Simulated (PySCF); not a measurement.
# Timings for C4H5O2: ωB97X and PBE0

C4H5O2 (SMILES O=C1CCC1[O-]) has 11 atoms, and is taken here with a charge of −1 and with spin multiplicity 1. An NMR calculation at the PBE0/pcSseg-1 level (127 basis functions) finished in 8.4 s in PySCF, on 1 thread of an Arm Neoverse V2. Every run below took under a minute.

Neighbour distances: C–O 1.21 to 1.29 Å, C–C 1.53 to 1.61 Å, C–H 1.10 to 1.16 Å. NMR calculation, computed with PySCF 2.14.0 (with in-house routines). Settings: pcSseg-1 (127 functions); density fitting. PBE0 took 8.4 s on 1 thread of an Arm Neoverse V2. Result: mean C shielding 84.9 ppm, mean H shielding 29.08 ppm, HOMO–LUMO gap 4.23 eV.

The geometry is the same as above. Single point, computed with PySCF 2.14.0 (with in-house routines). Settings: ma-def2-TZVP (240 functions); density fitting; continuum solvent, dichloromethane. ωB97X-D3(BJ) took 15 s on 1 thread of an Arm Neoverse V2. Result: energy −306.17246 hartree, HOMO–LUMO gap 8.83 eV.

Each time is the wall time of a single run on a shared host, where other jobs can slow it. Results belong to these settings; their convergence is not shown here.
